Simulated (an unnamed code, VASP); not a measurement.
# Timings for Cd4In4As4S4: HSE06 and more

The system is an interface cell of composition Cd4In4As4S4. A run at the HSE06 level (16 atoms, 4×4×1 k mesh) finished in 2.6 min in the unnamed code, on 4 threads of an Intel Xeon 6975P-C (Granite Rapids).

Cell: 16 atoms, edges of 4.375, 6.187 and 16.844 Å, angles of 90°. Single points with fields on a grid, run with the unnamed code. Settings: no spin polarisation. Each run used 4 threads of an Intel Xeon 6975P-C (Granite Rapids).

| Method | Basis | k mesh | Gap (eV) | Largest force (eV/Å) | Wall time | Notes |
| --- | --- | --- | --- | --- | --- | --- |
| r²SCAN | PAW (an earlier set), 500 eV | 6×4×2 | 0.14 | 0.067 | 48 s | also forces |
| HSE06 | PAW (an earlier set), 420 eV | 4×4×1 | 0.44 | – | 2.6 min |  |

No cost ratio is given, since the runs differ in settings.

The cell is the same as above. Single points with forces and stress, computed with VASP 6.6.1. Settings: a 6×4×2 k mesh; no spin polarisation.

| Method | Basis | Gap (eV) | Largest force (eV/Å) |
| --- | --- | --- | --- |
| PBE | PAW (As, Cd, In_d, S), 400 eV | none | 0.023 |
| r²SCAN | PAW (As, Cd, In_d, S), 440 eV | 0.13 | 0.079 |

The HSE06 run was launched with `dft run input.yaml --threads 4 --pin off --max-ram 10240MiB --backend cpu --events-out ev --progress --plain --runs-dir out`.

Times are wall-clock times, each measured once on a host shared with other jobs, which makes it rough. The unnamed code was a development build of December 2026, and later builds may differ in speed. Gaps lie between the cell's highest filled and lowest empty level on the k mesh. The results hold for the settings shown, and need not be converged.
